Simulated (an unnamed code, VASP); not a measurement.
# What PBE and r²SCAN cost for YIr2B2

The system is a crystal of composition YIr2B2. A run at the r²SCAN level (10 atoms, 4×4×4 k mesh) needed 11 min in VASP, with 1 MPI rank on an Intel Xeon Platinum 8559C (Emerald Rapids).

Starting cell: 10 atoms, space group Fddd, edges of 7.121, 6.132 and 5.445 Å, angles of 75.7°, 56.5° and 47.8°, 14.40 Å³ per atom. Relaxation of cell and atoms, run with the unnamed code. Settings: plane waves to 420 eV with PAW; a 4×4×4 k mesh; no spin polarisation; PBE. Result: relaxed volume 14.72 Å³/atom, no gap.

Another cell: 10 atoms, space group Fddd, edges of 5.472, 5.472 and 6.144 Å, angles of 104.4°, 104.4° and 116.3°, 14.56 Å³ per atom. Single point with forces and stress, run with VASP 6.6.1. Settings: plane waves to 520 eV with PAW (B, Ir, Y_sv); a 4×4×4 k mesh; no spin polarisation. r²SCAN took 11 min with 1 MPI rank on an Intel Xeon Platinum 8559C (Emerald Rapids). Result: no gap, pressure 1.1 GPa, largest force 0.031 eV/Å.

The time of r²SCAN includes a first step with PBE, which took 2.8 min.

Each step of the r²SCAN run was launched with `mpirun -np 1 vasp_std > vasp.out`.

Times are wall-clock times, each measured once on a host shared with other jobs, which makes it rough. Results belong to these settings; their convergence is not shown here.
